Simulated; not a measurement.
NaSrB5O9 at 2 levels of theory: results, times and hardware

The system is a periodic cell of composition NaSrB5O9. A run at the r²SCAN level (64 atoms, 4×2×3 k mesh) finished in 13 min, on 1 thread of an Arm Neoverse V2.

Cell: 64 atoms, space group P2_1/c, edges of 6.562, 14.105 and 8.179 Å, angles of 90°, 106.7° and 90°, 11.33 Å³ per atom. Single points with forces, stress, populations and field gradients, computed with an electronic-structure code. Settings: a 4×2×3 k mesh; no spin polarisation. Hardware for each run: 1 thread of an Arm Neoverse V2.

Method  Basis        Gap (eV)  Pressure (GPa)  Largest force (eV/Å)  Wall time
PBE     PAW, 420 eV  5.24      −0.3            0.068                 8.2 min
r²SCAN  PAW, 500 eV  5.75      −4.1            0.395                 13 min

No cost ratio is given, since the runs differ in settings.

The r²SCAN run was launched with:
    dft run input.yaml --threads 1 --pin off --max-ram 3072MiB --backend cpu --events-out ev --progress --plain --runs-dir out

Each time is the wall time of a single run on a host shared with other jobs, which makes it rough. The program was a development build of December 2026, and later builds may differ in speed. Gaps are read on the k mesh, which can miss the band edges. The results hold for the settings shown, and need not be converged.
